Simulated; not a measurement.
The cost of calculations on PbCl2

The system is a crystal of composition PbCl2. A run at the HSE06 level (6 atoms, 6×6×2 k mesh) needed 43 s, on 4 threads of an Arm Neoverse V1.

Cell: 6 atoms, space group P6_3/mmc, edges of 4.110, 4.110 and 12.363 Å, angles of 90°, 90° and 120°, 30.14 Å³ per atom. Single points with forces and stress, computed with an electronic-structure code. Settings: no spin polarisation.

Method  Basis        k mesh   Gap (eV)  Pressure (GPa)  Largest force (eV/Å)  Wall time  Hardware                    Notes
PBE     PAW, 420 eV  6×6×2    3.07      1.8             0.028                 1.4 s      4 threads, Arm Neoverse V1
r²SCAN  PAW, 500 eV  12×12×2  3.37      0.8             0.013                 17 s       2 threads, Arm Neoverse V1  also bands on a path
HSE06   PAW, 420 eV  6×6×2    3.95      1.1             0.118                 43 s       4 threads, Arm Neoverse V1

With matching settings and hardware, HSE06 took about 31 times as long as PBE. No ratio to PBE is drawn for r²SCAN, since the runs differ in hardware and settings. The gap is 0.88 eV wider with HSE06 than with PBE.

Starting cell: 6 atoms, space group P6_3/mmc, edges of 4.098, 4.098 and 13.025 Å, angles of 90°, 90° and 120°, 31.57 Å³ per atom. Relaxation of cell and atoms, computed with an electronic-structure code. Settings: plane waves to 500 eV with PAW; a 6×6×2 k mesh; no spin polarisation. r²SCAN+rVV10 took 54 s on 2 threads of an AMD EPYC 7R13 (Zen 3). Result: relaxed volume 30.13 Å³/atom, gap 3.33 eV.

The HSE06 run was launched with:
    dft run input.yaml --threads 4 --pin off --max-ram 4608MiB --backend cpu --events-out ev --progress --plain --runs-dir out

Each time is the wall time of a single run on a shared host, where other jobs can slow it. The times of the program are those of a development build of December 2026. Gaps are read on the k mesh, which can miss the band edges. Results belong to these settings; their convergence is not shown here.
